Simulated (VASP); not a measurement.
# How long does PBE0 take for ULaO4?

The system is a crystal of composition ULaO4. A run at the PBE0 level (6 atoms, 4×4×2 k mesh) needed 2.1 h in VASP, with 4 MPI ranks on an Intel Xeon Platinum 8559C (Emerald Rapids).

Cell: 6 atoms, space group P2/m, edges of 3.923, 3.893 and 5.641 Å, angles of 90°, 94.3° and 90°, 14.32 Å³ per atom. Single points with forces, stress and populations, run with VASP 6.6.1. Settings: a 4×4×2 k mesh; spin-polarised.

| Method | Basis | Gap (eV) | Pressure (GPa) | Largest force (eV/Å) | Net moment (μB) | Wall time | Hardware | Notes |
| --- | --- | --- | --- | --- | --- | --- | --- | --- |
| PBE | PAW (La, O, U), 600 eV | none | −2.6 | 0.169 | 1.00 | 2.9 min | 1 MPI rank, Intel Xeon Platinum 8488C (Sapphire Rapids) | also fields on a grid |
| PBE0 | PAW (La, O, U), 640 eV | 3.19 | −7.1 | 0.601 | 1.00 | 2.1 h | 4 MPI ranks, Intel Xeon Platinum 8559C (Emerald Rapids) |  |

No cost ratio is given, since the runs differ in hardware and settings. The time of PBE0 includes a first step with PBE, which took 82 s.

Each step of the PBE0 run was launched with `mpirun -np 4 vasp_std > vasp.out`.

Times are wall-clock times, each measured once on a host shared with other jobs, which makes it rough. Gaps are read on the k mesh, which can miss the band edges. The 4×4×2 mesh is coarse, and a denser one would cost more. Some runs may not have reached the lowest state. Results belong to these settings; their convergence is not shown here.
